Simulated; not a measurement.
# The cost of calculations on Ga48N47O

The system is a supercell of composition Ga48N47O with a charge of −1 per cell. A run at the HSE06 level (96 atoms, 1×1×1 shifted k mesh) needed 53 s, on one NVIDIA GB300 GPU and 8 threads of an Arm Neoverse V2.

Cell: 96 atoms, edges of 9.548, 11.025 and 10.371 Å, angles of 90°, 11.37 Å³ per atom. Single point with forces, populations and analysis of states, run with an electronic-structure code. Settings: plane waves to 420 eV with PAW; a 1×1×1 shifted k mesh; no spin polarisation; symmetry off. HSE06 took 53 s on one NVIDIA GB300 GPU and 8 threads of an Arm Neoverse V2. Result: gap 1.11 eV, largest force 0.058 eV/Å.

At one k point in this cell, the results of HSE06 may be off.

Starting cell: 96 atoms, edges of 9.548, 11.025 and 10.371 Å, angles of 90°, 11.37 Å³ per atom. Its atoms' positions may differ from those above. Relaxation of the atoms, computed with an electronic-structure code. Further output: populations. Settings: plane waves to 420 eV with PAW; a 1×1×1 shifted k mesh; no spin polarisation; symmetry off. PBEsol took 8.4 s on one NVIDIA GB300 GPU and 8 threads of an Arm Neoverse V2. Result: gap 0.87 eV.

The HSE06 run was launched with `dft run in.yaml --threads 8 --pin off --max-ram 118750MiB --runs-dir r --events-out ev --progress --plain --backend cuda --devices 0,`.

Each time is the wall time of a single run on a shared host, where other jobs can slow it. Other jobs may have used the GPU too. The program was a development build of December 2026, and later builds may differ in speed. Gaps lie between the cell's highest filled and lowest empty level on the k mesh. The results hold for the settings shown, and need not be converged.
